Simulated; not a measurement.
# RhBr2F: results and run times by method

The system is a crystal of composition RhBr2F. A run at the r²SCAN level (4 atoms, 12×12×12 k mesh) needed 39 s, on 1 thread of an Arm Neoverse V1. Every run below took under five minutes.

Cell: 4 atoms, space group R-3m, edges of 6.469 Å, angles of 33.3°, 18.15 Å³ per atom. Single points with forces and stress, run with an electronic-structure code. Settings: a 12×12×12 k mesh; no spin polarisation. Each one ran with 1 thread of an Arm Neoverse V1.

| Method | Basis | Gap (eV) | Pressure (GPa) | Largest force (eV/Å) | Wall time | Notes |
| --- | --- | --- | --- | --- | --- | --- |
| PBE | PAW, 420 eV | 0.97 | 0.0 | 0.002 | 99 s | also bands on a path, DOS, Bader charges, populations and fields on a grid |
| r²SCAN | PAW, 500 eV | 1.20 | −2.0 | 0.019 | 39 s |  |

No cost ratio is given, since the runs differ in settings.

The r²SCAN run was launched with `dft run input.yaml --threads 1 --pin off --max-ram 2560MiB --backend cpu --events-out ev --progress --plain --runs-dir out`.

Each time is the wall time of a single run on a host shared with other jobs, which makes it rough. The times of the program are those of a development build of December 2026. Gaps are read on the k mesh, which can miss the band edges. The results hold for the settings shown, and need not be converged.
